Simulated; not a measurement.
# What r²SCAN and CCSD(T) cost for Si3H3Cl

Si3H3Cl (SMILES Cl[SiH]1[Si][SiH2]1) has 7 atoms, and is taken here as neutral and with spin multiplicity 1. A run at the CCSD(T)/def2-SVP level (87 basis functions) needed 10 s, on 1 thread of an Intel Xeon at 2.5 GHz (Skylake/Cascade Lake).

Neighbour distances: Si–Cl 2.08 Å, Si–Si 2.24 to 2.59 Å, Si–H 1.49 to 1.50 Å. Single points, computed with an electronic-structure code. Each run used 1 thread of an Intel Xeon at 2.5 GHz (Skylake/Cascade Lake).
- PBE0 (def2-TZVPD, 202 functions; also forces): 30 s; energy −1329.97976 hartree, HOMO–LUMO gap 4.01 eV, dipole 1.52 D
- MP2 (def2-TZVPP, 210 functions; 20 frozen orbitals): 22 s; energy −1328.57527 hartree, correlation energy −0.54079 hartree
- CCSD(T) (def2-SVP, 87 functions; 20 frozen orbitals): 10 s; energy −1328.05394 hartree, correlation energy −0.48640 hartree

No ratio to PBE0/def2-TZVPD is drawn for MP2/def2-TZVPP or CCSD(T)/def2-SVP, since the runs differ in settings.

Another geometry was used too. Neighbour distances: Si–Cl 2.15 Å, Si–Si 2.32 to 2.43 Å, Si–H 1.47 Å. Single point, run with an electronic-structure code. Settings: def2-SVP (87 functions); no search from other starts. r²SCAN-D4 took 5.1 s on 1 thread of an Intel Xeon at 2.5 GHz (Skylake/Cascade Lake). Result: energy −1329.90397 hartree.

The CCSD(T)/def2-SVP run was launched with `dft run input.yaml --threads 1 --pin off --max-ram 2610MiB --events-out events.jsonl --progress --plain --runs-dir runs`.

Each time is the wall time of a single run on a shared host, where other jobs can slow it. The times of the program are those of a development build of December 2026. Unless noted, its times include a search for a lower state from other starts. Results belong to these settings; their convergence is not shown here.
